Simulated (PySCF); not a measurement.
# SiHI4F: results and run times by method

SiHI4F has 7 atoms, and is taken here as neutral and with spin multiplicity 1. A run at the CCSD(T)/def2-SVP level (141 basis functions) finished in 5.5 min in PySCF, on 2 threads of an Intel Xeon 6975P-C (Granite Rapids). Every run below took under ten minutes.

Neighbour distances: Si–I 2.42 to 2.45 Å, F–H 0.93 Å. No bond of normal length joins SiI4 and HF, which come within 2.65 Å. Single points, computed with PySCF 2.14.0. Settings: density fitting; core potential. Each run used 2 threads of an Intel Xeon 6975P-C (Granite Rapids).

| Method | Basis | Energy (hartree) | Correlation energy (hartree) | HOMO–LUMO gap (eV) | Dipole (D) | Wall time | Notes |
| --- | --- | --- | --- | --- | --- | --- | --- |
| PBE-D4 | def2-TZVPP (287 functions) | −1580.72716 | – | 3.19 | 2.16 | 35 s |  |
| SVWN5 | def2-TZVPP (287 functions) | −1577.59989 | – | 3.11 | 2.23 | 26 s |  |
| r²SCAN-D4 | def2-TZVPP (287 functions) | −1581.40246 | – | 3.65 | 2.16 | 51 s |  |
| B3LYP-D4 | def2-TZVPP (287 functions) | −1581.41466 | – | 4.56 | 2.17 | 29 s |  |
| PBE0-D4 | def2-TZVPP (287 functions) | −1580.85442 | – | 5.03 | 2.18 | 26 s |  |
| ωB97M-V | def2-TZVPP (287 functions) | −1580.88907 | – | 8.88 | 2.12 | 2.0 min |  |
| PBE-QIDH | def2-TZVPP (287 functions) | −1580.13818 | – | – | – | 32 s | 22 frozen orbitals |
| MP2 | def2-TZVPP (287 functions) | −1578.19214 | −2.37978 | – | – | 12 s | 22 frozen orbitals |
| CCSD(T) | def2-SVP (141 functions) | −1576.35084 | −0.81854 | – | – | 5.5 min | 22 frozen orbitals |

On like hardware and at like settings, ωB97M-V/def2-TZVPP took about 3.5 times as long as PBE-D4/def2-TZVPP, PBE-QIDH/def2-TZVPP about as long and MP2/def2-TZVPP about 0.35 times. A ratio under one can come from fewer iterations or a quieter host. No ratio to PBE-D4/def2-TZVPP is drawn for CCSD(T)/def2-SVP, since the runs differ in settings.

The CCSD(T)/def2-SVP run was launched with `python input.py`.

Times are wall-clock times, each measured once on a host shared with other jobs, which makes it rough. Results belong to these settings; their convergence is not shown here.
